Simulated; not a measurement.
# Timings for GaSiH2O: HF and r²SCAN

GaSiH2O (SMILES [O]1[SiH][GaH]1) has 5 atoms, and is taken here as neutral and with spin multiplicity 2. A run at the r²SCAN-D4/def2-SVP level (74 basis functions) needed 2.1 s, on 1 thread of an Intel Xeon 6975P-C (Granite Rapids). Every run below took under ten seconds.

Neighbour distances include: Ga–Si 2.55 Å, Ga–O 2.18 Å, Si–O 1.56 Å, Ga–H 1.86 Å. Single points, computed with an electronic-structure code. Settings: unrestricted. Hardware for each run: 1 thread of an Intel Xeon 6975P-C (Granite Rapids).

| Method | Basis | Energy (hartree) | Wall time | Notes |
| --- | --- | --- | --- | --- |
| r²SCAN-D4 | def2-SVP (74 functions) | −2290.24022 | 2.1 s | no search from other starts |
| HF | STO-3G (34 functions) | −2261.46739 | 3.9 s |  |

No cost ratio is given, since the runs differ in settings. ⟨S²⟩ of the unrestricted determinant reaches 2.31, against 0.75 for a pure spin state.

The r²SCAN-D4/def2-SVP run was launched with `dft run input.yaml --threads 1 --pin off --max-ram 2610MiB --events-out events.jsonl --progress --plain --runs-dir runs`.

Times are wall-clock times, each measured once on a shared host, where other jobs can slow it. The times of the program are those of a development build of December 2026. Unless noted, its times include a search for a lower state from other starts. The results hold for the settings shown, and need not be converged.
